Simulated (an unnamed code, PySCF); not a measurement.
# What r²SCAN and CCSD(T) cost for C4H7BrO

C4H7BrO (SMILES CC(=O)CCBr) has 13 atoms, and is taken here as neutral and with spin multiplicity 1. A run at the CCSD(T)/def2-SVP level (137 basis functions) finished in 31 s in the unnamed code, on 4 threads of an Arm Neoverse V1. Every run below took under a minute.

Neighbour distances: C–Br 1.96 Å, C–O 1.22 Å, C–C 1.52 to 1.53 Å, C–H 1.10 to 1.11 Å. Single points, run with the unnamed code. Each run used 4 threads of an Arm Neoverse V1.

| Method | Basis | Energy (hartree) | Correlation energy (hartree) | Wall time | Notes |
| --- | --- | --- | --- | --- | --- |
| MP2 | def2-TZVPP (301 functions) | −2804.10079 | −1.18014 | 7.8 s | 14 frozen orbitals |
| CCSD(T) | def2-SVP (137 functions) | −2803.38715 | −1.04575 | 31 s | 14 frozen orbitals |

No cost ratio is given, since the runs differ in settings.

Another geometry was used too. Neighbour distances: C–Br 1.95 Å, C–O 1.20 Å, C–C 1.51 to 1.52 Å, C–H 1.09 Å. TDDFT calculation with polarisability, run with PySCF 2.14.0 (with in-house routines). Settings: def2-SVPD (200 functions); density fitting; PBE0 (6 singlets and 2 triplets). Result: lowest singlet excitation 4.52 eV, HOMO–LUMO gap 6.76 eV.

Another geometry was used too. Neighbour distances: C–Br 1.96 Å, C–O 1.20 Å, C–C 1.50 to 1.53 Å, C–H 1.09 Å. Single point, run with the unnamed code. Settings: def2-SVP (137 functions); no search from other starts. r²SCAN-D4 took 2.0 s on 4 threads of an Arm Neoverse V1. Result: energy −2805.39569 hartree.

The CCSD(T)/def2-SVP run was launched with `dft run input.yaml --threads 4 --pin off --max-ram 7830MiB --events-out events.jsonl --progress --plain --runs-dir runs`.

Times are wall-clock times, each measured once on a host shared with other jobs, which makes it rough. The times of the unnamed code are those of a development build of December 2026. Unless noted, its times include a search for a lower state from other starts. The results hold for the settings shown, and need not be converged.
